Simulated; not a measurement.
# What PBE and PBE0 cost for B8H3

B8H3 has 11 atoms, and is taken here with a charge of +1 and with spin multiplicity 1. A run at the PBE0-D4/def2-TZVP level (266 basis functions) finished in 3.7 s, on 4 threads of an Arm Neoverse V1, building on an earlier run.

Neighbour distances: B–B 1.55 to 1.76 Å, B–H 1.19 to 1.44 Å. Single points, run with an electronic-structure code. Settings: def2-TZVP (266 functions); no search from other starts; started from an earlier run. Each one ran with 4 threads of an Arm Neoverse V1.

| Method | Energy (hartree) | HOMO–LUMO gap (eV) | Wall time |
| --- | --- | --- | --- |
| PBE-D4 | −199.91406 | 1.75 | 2.7 s |
| PBE0-D4 | −199.94287 | 3.40 | 3.7 s |

No ratio is drawn from the two times, because of a start from an earlier run.

The PBE0-D4 run was launched with `dft run in.yaml --threads 4 --pin off --events-out ev --progress --plain --max-ram 4787MiB`.

Times are wall-clock times, each measured once on a host shared with other jobs, which makes it rough. The times of the program are those of a development build of December 2026. The results hold for the settings shown, and need not be converged.
